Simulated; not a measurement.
# Timings for PBr: PBE, CCSD(T) and more

PBr has 2 atoms, and is taken here with a charge of +1 and with spin multiplicity 2. A run at the CCSD(T)/def2-QZVPP level (159 basis functions) finished in 3.1 min, on 1 thread of an Arm Neoverse V1. Every run below took under five minutes.

Neighbour distances: P–Br 2.42 Å. Single points, run with an electronic-structure code. Settings: def2-QZVPP (159 functions). Each one ran with 1 thread of an Arm Neoverse V1.

| Method | Energy (hartree) | Correlation energy (hartree) | Wall time | Notes |
| --- | --- | --- | --- | --- |
| BLYP | −2915.24032 | – | 19 s | unrestricted |
| PBE | −2914.65398 | – | 18 s | unrestricted |
| B97M-V | −2914.62322 | – | 55 s | unrestricted |
| r²SCAN | −2915.13993 | – | 54 s | unrestricted |
| HF | −2912.86544 | – | 57 s | unrestricted |
| B3LYP | −2915.23383 | – | 14 s | unrestricted |
| PBE0 | −2914.75162 | – | 11 s | unrestricted |
| ωB97M-V | −2915.01139 | – | 53 s | unrestricted |
| B2PLYP | −2914.65106 | – | 37 s | 19 frozen orbitals; unrestricted |
| CCSD(T) | −2913.18738 | −0.33859 | 3.1 min | 19 frozen orbitals; restricted open-shell |

No ratio to PBE is drawn for the higher levels, because of different settings or searches for a lower state. ⟨S²⟩ of the unrestricted determinant reaches 1.62, against 0.75 for a pure spin state. The T1 diagnostic reaches 0.056, so coupled cluster is less dependable here than usual.

The CCSD(T) run was launched with `dft run in.yaml --threads 1 --pin off --events-out ev --progress --plain --max-ram 2393MiB`.

Times are wall-clock times, each measured once on a host shared with other jobs, which makes it rough. The program was a development build of December 2026, and later builds may differ in speed. Unless noted, its times include a search for a lower state from other starts. Results belong to these settings; their convergence is not shown here.
